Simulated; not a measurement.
# Timings for C4H6Mg: HF and r²SCAN

C4H6Mg has 11 atoms, and is taken here as neutral and with spin multiplicity 1. A run at the r²SCAN-D4/def2-SVP level (104 basis functions) finished in 1.9 s, on 2 threads of an Intel Xeon at 2.7 GHz. Every run below took under ten seconds.

Neighbour distances: Mg–C 2.25 to 2.67 Å, C–C 1.37 to 1.41 Å, C–H 1.09 Å. Single points, run with an electronic-structure code. Hardware for each run: 2 threads of an Intel Xeon at 2.7 GHz.
- r²SCAN-D4 (def2-SVP, 104 functions; no search from other starts): 1.9 s; energy −355.74375 hartree
- HF (STO-3G, 35 functions): 0.20 s; energy −350.08669 hartree

No ratio is drawn from the two times, since the runs differ in settings.

The r²SCAN-D4/def2-SVP run was launched with `dft run input.yaml --threads 2 --pin off --max-ram 4350MiB --events-out events.jsonl --progress --plain --runs-dir runs`.

Times are wall-clock times, each measured once on a host shared with other jobs, which makes it rough. The program was a development build of December 2026, and later builds may differ in speed. Unless noted, its times include a search for a lower state from other starts. Results belong to these settings; their convergence is not shown here.
